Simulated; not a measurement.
How long does CCSDT(Q) take for CHGa2?

CHGa2 has 4 atoms, and is taken here as neutral and with spin multiplicity 6, which need not be its ground state. A run at the CCSDT(Q)/cc-pVDZ level (73 basis functions) needed 3.0 min, on 1 thread of an Arm Neoverse N1. Every run below took under five minutes.

Neighbour distances: Ga–Ga 2.64 Å, Ga–C 1.96 Å, C–H 1.09 Å. Single points, run with an electronic-structure code. Settings: cc-pVDZ (73 functions); unrestricted. Each run used 1 thread of an Arm Neoverse N1.

Method    Energy (hartree)  Correlation energy (hartree)  Wall time  Notes
PBE       −3887.48687       –                             4.9 s
revPBE    −3887.83966       –                             4.8 s
r²SCAN    −3888.07988       –                             16 s
HF        −3884.72680       –                             16 s
B3LYP     −3888.21679       –                             8.5 s
PBE0      −3887.56976       –                             10 s
ωB97M-V   −3887.88379       –                             48 s
B2PLYP    −3887.24217       –                             19 s       29 frozen orbitals
MP2       −3884.88572       −0.15891                      14 s       29 frozen orbitals
RPA@PBE   −3885.01753       −0.33991                      8.0 s      29 frozen orbitals
CCSD(T)   −3884.93061       −0.20381                      46 s       29 frozen orbitals
CCSDT(Q)  −3884.93339       −0.20659                      3.0 min    29 frozen orbitals

No ratio to PBE is drawn for the higher levels, because of different settings or searches for a lower state. CCSDT(Q) lies 2.78 millihartree below CCSD(T).

The CCSDT(Q) run was launched with:
    dft run in.yaml --threads 1 --pin off --events-out ev --progress --plain --max-ram 2393MiB

Times are wall-clock times, each measured once on a shared host, where other jobs can slow it. The program was a development build of December 2026, and later builds may differ in speed. Unless noted, its times include a search for a lower state from other starts. Results belong to these settings; their convergence is not shown here.
